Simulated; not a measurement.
# The cost of calculations on LaPdGe

The system is a crystal of composition LaPdGe. A relaxation of cell and atoms at the r²SCAN level (6 atoms, 8×8×6 k mesh) finished in 3.4 min, on 8 threads of an Arm Neoverse V1. Every run below took under five minutes.

Starting cell: 6 atoms, space group C2/m, edges of 5.766, 5.766 and 7.700 Å, angles of 129.1°, 129.1° and 46.8°, 22.62 Å³ per atom. Relaxations of cell and atoms, run with an electronic-structure code. Further output: fields on a grid. Settings: an 8×8×6 k mesh; no spin polarisation.

| Method | Basis | Relaxed volume (Å³/atom) | Gap (eV) | Wall time | Hardware |
| --- | --- | --- | --- | --- | --- |
| PBE | PAW, 420 eV | 23.01 | none | 69 s | 8 threads, Arm Neoverse V2 |
| PBEsol | PAW, 420 eV | 21.56 | none | 60 s | 8 threads, Arm Neoverse V2 |
| r²SCAN | PAW, 500 eV | 23.02 | none | 3.4 min | 8 threads, Arm Neoverse V1 |

No ratio to PBE is drawn for r²SCAN, since the runs differ in hardware and settings.

The r²SCAN run was launched with `dft run input.yaml --threads 8 --pin off --max-ram 14336MiB --backend cpu --events-out ev --progress --plain --runs-dir out`.

Each time is the wall time of a single run on a host shared with other jobs, which makes it rough. The times of the program are those of a development build of December 2026. Results belong to these settings; their convergence is not shown here.
